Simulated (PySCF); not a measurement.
C2HF2O2: results and run times by method

C2HF2O2 (SMILES O=C([O-])C(F)F) has 7 atoms, and is taken here with a charge of −1 and with spin multiplicity 1. An NMR calculation at the PBE0/pcSseg-1 level (107 basis functions) finished in 6.1 s in PySCF, on 1 thread of an Arm Neoverse V1. Every run below took under ten seconds.

Neighbour distances: C–F 1.37 Å, C–O 1.22 to 1.23 Å, C–C 1.63 Å, C–H 1.10 Å. NMR calculations, computed with PySCF 2.14.0 (with in-house routines). Settings: pcSseg-1 (107 functions); density fitting. Each run used 1 thread of an Arm Neoverse V1.

Method     Mean C shielding (ppm)  Mean H shielding (ppm)  HOMO–LUMO gap (eV)  Wall time  Notes
CAM-B3LYP  34.8                    26.14                   10.39               7.2 s
PBE0       39.3                    25.66                   8.03                6.1 s      continuum solvent, methanol; also field gradients

No ratio is drawn from the two times, since the runs differ in settings.

Times are wall-clock times, each measured once on a shared host, where other jobs can slow it. The results hold for the settings shown, and need not be converged.
